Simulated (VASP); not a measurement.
# The cost of calculations on In6P6

The system is a supercell of composition In6P6. A run at the r²SCAN level (12 atoms, 9×9×2 k mesh) finished in 22 min in VASP, with 1 MPI rank on an Intel Xeon.

Cell: 12 atoms, edges of 4.177, 4.177 and 20.464 Å, angles of 90°, 90° and 120°, 25.77 Å³ per atom. Single point with forces, stress and fields on a grid, run with VASP 6.6.1. Settings: plane waves to 440 eV with PAW (In_d, P); a 9×9×2 k mesh; no spin polarisation. r²SCAN took 22 min with 1 MPI rank on an Intel Xeon. Result: gap 1.03 eV, pressure −0.1 GPa.

The time of r²SCAN includes a first step with PBE, which took 7.6 min.

Another structure of this composition: 12 atoms, edges of 4.214, 4.214 and 20.646 Å, angles of 90°, 90° and 120°, 26.46 Å³ per atom. Single point with forces, stress and fields on a grid, computed with VASP 6.6.1. Settings: plane waves to 400 eV with PAW (In_d, P); a 9×9×2 k mesh; no spin polarisation. PBE took 6.5 min with 1 MPI rank on an Intel Xeon (Emerald Rapids). Result: gap 0.44 eV, pressure −0.1 GPa.

Each step of the r²SCAN run was launched with `mpirun -np 1 vasp_std > vasp.out`.

Each time is the wall time of a single run on a shared host, where other jobs can slow it. Gaps lie between the cell's highest filled and lowest empty level on the k mesh. Results belong to these settings; their convergence is not shown here.
